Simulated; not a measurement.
What PBE and HSE06 cost for C10H18Hf

C10H18Hf has 29 atoms, and is taken here with a charge of +1 and with spin multiplicity 2. A run at the HSE06-D4/def2-TZVP level (458 basis functions) took 8.0 s, on one NVIDIA H100 GPU and 2 threads of an AMD EPYC 7R13 (Zen 3), building on an earlier run. Every run below took under a minute.

Neighbour distances: Hf–C 2.49 Å, C–C 1.43 to 1.50 Å, Hf–H 1.88 Å, C–H 1.11 Å. Single points, run with an electronic-structure code. Settings: def2-TZVP (458 functions); unrestricted; no search from other starts; density fitting; core potential. Hardware for each run: one NVIDIA H100 GPU and 2 threads of an AMD EPYC 7R13 (Zen 3).

Method    Energy (hartree)  Wall time  Notes
PBE-D4    −439.25933        8.5 s      started from an earlier run
HSE06-D4  −439.25605        8.0 s      started from an earlier run
PBE0-D4   −439.28313        11 s

No ratio to PBE-D4 is drawn for HSE06-D4 or PBE0-D4, because of different settings or a start from an earlier run.

The HSE06-D4 run was launched with:
    dft run in.yaml --threads 2 --pin off --events-out ev --progress --plain --max-ram 22528MiB --backend cuda --devices 0, --max-vram 18GiB

Each time is the wall time of a single run on a host shared with other jobs, which makes it rough. Other jobs may have used the GPU too. The program was a development build of December 2026, and later builds may differ in speed. Results belong to these settings; their convergence is not shown here.
